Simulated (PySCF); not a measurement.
# C5H10FNO at 3 levels of theory: results, times and hardware

C5H10FNO (SMILES CCNC(=O)CCF) has 18 atoms, and is taken here as neutral and with spin multiplicity 1. An NMR calculation at the PBE0/pcSseg-1 level (186 basis functions) needed 29 s in PySCF, on 1 thread of an Arm Neoverse V2.

Neighbour distances include: C–F 1.38 Å, C–O 1.21 Å, C–N 1.35 to 1.45 Å, C–C 1.52 to 1.53 Å. NMR calculations, run with PySCF 2.14.0 (with in-house routines). Settings: density fitting. Each one ran with 1 thread of an Arm Neoverse V2.
- PW91 (IGLO-II, 236 functions): 40 s; mean C shielding 113.2 ppm, mean H shielding 29.03 ppm, HOMO–LUMO gap 5.23 eV
- HSE06 (STO-3G, 50 functions): 11 s; mean C shielding 184.6 ppm, mean H shielding 30.92 ppm, HOMO–LUMO gap 7.24 eV
- PBE0 (pcSseg-1, 186 functions; also field gradients and fields on a grid): 29 s; mean C shielding 116.4 ppm, mean H shielding 28.72 ppm, HOMO–LUMO gap 7.91 eV

No ratio to PW91/IGLO-II is drawn for HSE06/STO-3G or PBE0/pcSseg-1, since the runs differ in settings.

Each time is the wall time of a single run on a host shared with other jobs, which makes it rough. Results belong to these settings; their convergence is not shown here.
